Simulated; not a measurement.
# Timings for Mo17PS36: PBE and r²SCAN

The system is a supercell of composition Mo17PS36 with a charge of +1 per cell. A run at the r²SCAN level (54 atoms, 3×3×2 k mesh) finished in 74 s, on 4 threads of an Intel Xeon 6975P-C (Granite Rapids). Every run below took under ten minutes.

Starting cell: 54 atoms, edges of 9.507, 9.507 and 12.324 Å, angles of 90°, 90° and 120°, 17.86 Å³ per atom. Relaxation of the atoms, run with an electronic-structure code. Further output: populations and field gradients. Settings: plane waves to 420 eV with PAW; a 3×3×2 k mesh; no spin polarisation. PBE took 5.8 min on 4 threads of an Arm Neoverse V1. Result: no gap.

Cell: 54 atoms, edges of 9.507, 9.507 and 12.324 Å, angles of 90°, 90° and 120°, 17.86 Å³ per atom. Its atoms' positions may differ from those above. Single point with forces, stress, populations and field gradients, run with an electronic-structure code. Settings: plane waves to 500 eV with PAW; a 3×3×2 k mesh; no spin polarisation. r²SCAN took 74 s on 4 threads of an Intel Xeon 6975P-C (Granite Rapids). Result: no gap, largest force 0.185 eV/Å.

The r²SCAN run was launched with `dft run input.yaml --threads 4 --pin off --max-ram 8192MiB --backend cpu --events-out ev --progress --plain --runs-dir out`.

Times are wall-clock times, each measured once on a host shared with other jobs, which makes it rough. The program was a development build of December 2026, and later builds may differ in speed. Results belong to these settings; their convergence is not shown here.
